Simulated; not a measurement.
# What PBE and HSE06 cost for Al47N48H

The system is a supercell of composition Al47N48H. A run at the HSE06 level (96 atoms, 1×1×1 shifted k mesh) needed 47 s, on one NVIDIA H100 GPU and 4 threads of an AMD EPYC 7R13 (Zen 3), building on an earlier run. Every run below took under a minute.

Cell: 96 atoms, edges of 10.842, 10.842 and 10.035 Å, angles of 90°, 90° and 120°, 10.64 Å³ per atom. Single points with forces, run with an electronic-structure code. Settings: a 1×1×1 shifted k mesh; no spin polarisation. Each run used one NVIDIA H100 GPU and 4 threads of an AMD EPYC 7R13 (Zen 3).
- PBE (plane waves to 420 eV with PAW (an earlier set); started from an earlier run): 7.8 s; gap 0.01 eV, largest force 0.011 eV/Å
- r²SCAN (plane waves to 500 eV with PAW (an earlier set)): 7.6 s; gap 0.01 eV, largest force 0.304 eV/Å
- HSE06 (plane waves to 420 eV with PAW (an earlier set); started from an earlier run; also populations and analysis of states): 47 s; gap 0.30 eV, largest force 0.379 eV/Å

No ratio to PBE is drawn for r²SCAN or HSE06, since the runs differ in settings. The gap is 0.29 eV wider with HSE06 than with PBE.

Each time is the wall time of a single run on a shared host, where other jobs can slow it. Other jobs may have used the GPU too. The times of the program are those of a development build of December 2026. Gaps lie between the cell's highest filled and lowest empty level on the k mesh. The results hold for the settings shown, and need not be converged.
